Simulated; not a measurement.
# CH7AlN2Si at 11 levels of theory: results, times and hardware

CH7AlN2Si has 12 atoms, and is taken here as neutral and with spin multiplicity 1. A run at the CCSD(T)/def2-TZVPP level (275 basis functions) took 3.0 min, on 4 threads of an Arm Neoverse V1.

Neighbour distances include: Si–N 1.71 Å, Al–N 1.76 to 1.79 Å, Al–C 2.30 Å, C–N 1.46 to 1.47 Å. Single points, run with an electronic-structure code. Each run used 4 threads of an Arm Neoverse V1.

| Method | Basis | Energy (hartree) | Correlation energy (hartree) | HOMO–LUMO gap (eV) | Dipole (D) | Wall time | Notes |
| --- | --- | --- | --- | --- | --- | --- | --- |
| LDA | def2-TZVPP (275 functions) | −680.36297 | – | 4.37 | – | 1.6 s |  |
| BLYP-D4 | def2-TZVPP (275 functions) | −683.82333 | – | 4.36 | – | 2.9 s |  |
| B97M-V | def2-TZVPP (275 functions) | −683.71646 | – | 4.85 | – | 12 s |  |
| r²SCAN-D4 | def2-TZVPP (275 functions) | −683.72559 | – | 4.99 | 1.75 | 6.5 s | also forces |
| HSE06-D4 | def2-TZVPP (275 functions) | −683.43407 | – | 5.67 | – | 4.3 s |  |
| PBE0-D4 | def2-TZVPP (275 functions) | −683.45546 | – | 6.44 | – | 4.1 s |  |
| ωB97X-V | def2-TZVPP (275 functions) | −683.73342 | – | 10.69 | – | 11 s |  |
| B2PLYP | def2-TZVPP (275 functions) | −683.50302 | – | – | – | 7.0 s | 13 frozen orbitals |
| MP2 | def2-QZVPP (521 functions) | −682.68270 | −0.83997 | – | – | 29 s | 13 frozen orbitals |
| RPA@PBE | def2-TZVPP (275 functions) | −683.07997 | −1.32576 | – | – | 8.5 s | 13 frozen orbitals |
| CCSD(T) | def2-TZVPP (275 functions) | −682.68047 | −0.86191 | – | – | 3.0 min | 13 frozen orbitals |

On like hardware and at like settings, B2PLYP/def2-TZVPP took about 4.2 times as long as LDA/def2-TZVPP, RPA@PBE/def2-TZVPP about 5.2 times and CCSD(T)/def2-TZVPP about 110 times. No ratio to LDA/def2-TZVPP is drawn for r²SCAN-D4/def2-TZVPP or MP2/def2-QZVPP, since the runs differ in settings.

The CCSD(T)/def2-TZVPP run was launched with `dft run in.yaml --threads 4 --pin off --events-out ev --progress --plain --max-ram 10444MiB`.

Each time is the wall time of a single run on a shared host, where other jobs can slow it. The program was a development build of December 2026, and later builds may differ in speed. Unless noted, its times include a search for a lower state from other starts. The results hold for the settings shown, and need not be converged.
